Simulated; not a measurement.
# Timings for C3H11BO2Si: MP2 and CCSD(T)

C3H11BO2Si (SMILES BO[Si](C)(C)OC) has 18 atoms, and is taken here as neutral and with spin multiplicity 3, which need not be its ground state. A run at the CCSD(T)/def2-SVP level (157 basis functions) needed 3.4 min, on 4 threads of an Arm Neoverse V1. Every run below took under five minutes.

Neighbour distances include: Si–O 1.66 to 1.70 Å, Si–C 1.86 to 1.87 Å, C–O 1.41 Å, B–O 1.35 Å. Single points, computed with an electronic-structure code. Settings: unrestricted. Each one ran with 4 threads of an Arm Neoverse V1.
- MP2 (def2-TZVPP, 382 functions; 11 frozen orbitals): 21 s; energy −584.70133 hartree, correlation energy −1.21077 hartree
- CCSD(T) (def2-SVP, 157 functions; 11 frozen orbitals): 3.4 min; energy −584.10571 hartree, correlation energy −1.07216 hartree

No ratio is drawn from the two times, since the runs differ in settings.

The CCSD(T)/def2-SVP run was launched with `dft run input.yaml --threads 4 --pin off --max-ram 7830MiB --events-out events.jsonl --progress --plain --runs-dir runs`.

Times are wall-clock times, each measured once on a shared host, where other jobs can slow it. The times of the program are those of a development build of December 2026. Unless noted, its times include a search for a lower state from other starts. Results belong to these settings; their convergence is not shown here.
